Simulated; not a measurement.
# C2HAlSe at 6 levels of theory: results, times and hardware

C2HAlSe has 5 atoms, and is taken here as neutral and with spin multiplicity 1. A run at the CCSD(T)/def2-TZVPP level (166 basis functions) took 21 s, on 2 threads of an Intel Xeon Platinum 8559C (Emerald Rapids). Every run below took under a minute.

Neighbour distances: Al–Se 2.29 Å, Al–C 1.88 Å, C–C 1.27 Å, Se–H 1.47 Å. Single points, computed with an electronic-structure code. Settings: def2-TZVPP (166 functions). Each one ran with 2 threads of an Intel Xeon Platinum 8559C (Emerald Rapids).
- PBE-D4: 1.3 s; energy −2720.14895 hartree
- r²SCAN-D4: 2.4 s; energy −2720.65734 hartree
- B3LYP-D4: 2.2 s; energy −2720.80279 hartree
- PBE0-D4: 2.0 s; energy −2720.24669 hartree, HOMO–LUMO gap 5.14 eV
- ωB97M-V: 6.0 s; energy −2720.57229 hartree
- CCSD(T) (16 frozen orbitals): 21 s; energy −2718.70262 hartree, correlation energy −0.67278 hartree

At the same numerical settings on the same kind of machine, r²SCAN-D4 took about 1.8 times as long as PBE-D4, ωB97M-V about 4.6 times and CCSD(T) about 16 times.

The CCSD(T) run was launched with `dft run in.yaml --threads 2 --pin off --events-out ev --progress --plain --max-ram 4352MiB`.

Each time is the wall time of a single run on a shared host, where other jobs can slow it. The times of the program are those of a development build of December 2026. Unless noted, its times include a search for a lower state from other starts. The results hold for the settings shown, and need not be converged.
